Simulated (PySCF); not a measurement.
Timings for C4H9AlCl: BLYP, M06-2X and more

C4H9AlCl (SMILES C[CH][Al]([Cl])[CH2]C) has 15 atoms, and is taken here as neutral and with spin multiplicity 2. A run at the M06-2X/def2-TZVP level (252 basis functions) finished in 2.0 min in PySCF, on 1 thread of an Arm Neoverse N1.

Neighbour distances: Al–Cl 2.12 Å, Al–C 1.92 to 1.95 Å, C–C 1.49 to 1.53 Å, C–H 1.10 to 1.11 Å. Single points, computed with PySCF 2.14.0 (with in-house routines). Settings: unrestricted; density fitting. Each one ran with 1 thread of an Arm Neoverse N1.

Method  Basis                        Energy (hartree)  Dipole (D)  Wall time
BLYP    pcseg-1 (137 functions)      −860.34927        2.47        23 s
M06     ma-def2-SVP (161 functions)  −860.01558        2.40        54 s
M06-2X  def2-TZVP (252 functions)    −860.46451        2.25        2.0 min

No ratio to BLYP/pcseg-1 is drawn for M06/ma-def2-SVP or M06-2X/def2-TZVP, since the runs differ in settings.

Times are wall-clock times, each measured once on a host shared with other jobs, which makes it rough. The results hold for the settings shown, and need not be converged.
